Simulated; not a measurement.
# InPHO2 at 2 levels of theory: results, times and hardware

InPHO2 (SMILES O=P[O+]=[In-3].[H+]) has 5 atoms, and is taken here with a charge of −1 and with spin multiplicity 1. A run at the r²SCAN-D4/def2-SVPD level (110 basis functions) took 1.9 s, on 2 threads of an Intel Xeon Platinum 8259CL (Cascade Lake). Every run below took under ten seconds.

Neighbour distances: In–O 2.32 Å, P–O 1.48 to 1.53 Å. No bond of normal length joins InPO2 and H, which come within 2.25 Å. Single points, run with an electronic-structure code. Each run used 2 threads of an Intel Xeon Platinum 8259CL (Cascade Lake).

| Method | Basis | Energy (hartree) | HOMO–LUMO gap (eV) | Wall time | Notes |
| --- | --- | --- | --- | --- | --- |
| r²SCAN-D4 | def2-SVPD (110 functions) | −682.39397 | 2.35 | 1.9 s | no search from other starts; core potential |
| HF | STO-3G (47 functions) | −6167.73253 | – | 0.52 s |  |

No ratio is drawn from the two times, since the runs differ in settings.

The r²SCAN-D4/def2-SVPD run was launched with `dft run input.yaml --threads 2 --pin off --max-ram 4350MiB --events-out events.jsonl --progress --plain --runs-dir runs`.

Each time is the wall time of a single run on a host shared with other jobs, which makes it rough. The times of the program are those of a development build of December 2026. Unless noted, its times include a search for a lower state from other starts. The results hold for the settings shown, and need not be converged.
